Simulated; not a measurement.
# The cost of calculations on C2H4FO

C2H4FO (SMILES [OH2+]C=CF) has 8 atoms, and is taken here with a charge of +1 and with spin multiplicity 1. A geometry optimisation at the PBE0-D4/def2-SVP level (76 basis functions) took 23 s, on 1 thread of an Arm Neoverse V1. Every run below took under a minute.

Neighbour distances include: C–F 1.32 Å, C–O 1.45 Å, C–C 1.32 Å, O–H 0.99 Å. Single points, computed with an electronic-structure code. Each run used 1 thread of an Arm Neoverse V2.

| Method | Basis | Energy (hartree) | Wall time | Notes |
| --- | --- | --- | --- | --- |
| r²SCAN-D4 | def2-SVP (76 functions) | −252.99791 | 1.5 s | no search from other starts |
| HF | STO-3G (24 functions) | −248.73365 | 0.10 s |  |

No ratio is drawn from the two times, since the runs differ in settings.

Neighbour distances at the start include: C–F 1.33 Å, C–O 1.46 Å, C–C 1.34 Å, O–H 0.99 to 1.00 Å. Geometry optimisation, computed with an electronic-structure code. Settings: def2-SVP (76 functions). PBE0-D4 took 23 s on 1 thread of an Arm Neoverse V1. Result: energy −252.86665 hartree.

The PBE0-D4/def2-SVP run was launched with `dft run input.yaml --threads 1 --pin off --max-ram 2560MiB --backend cpu --events-out ev --progress --plain --runs-dir out`.

Times are wall-clock times, each measured once on a shared host, where other jobs can slow it. The program was a development build of December 2026, and later builds may differ in speed. Unless noted, its times include a search for a lower state from other starts. The results hold for the settings shown, and need not be converged.
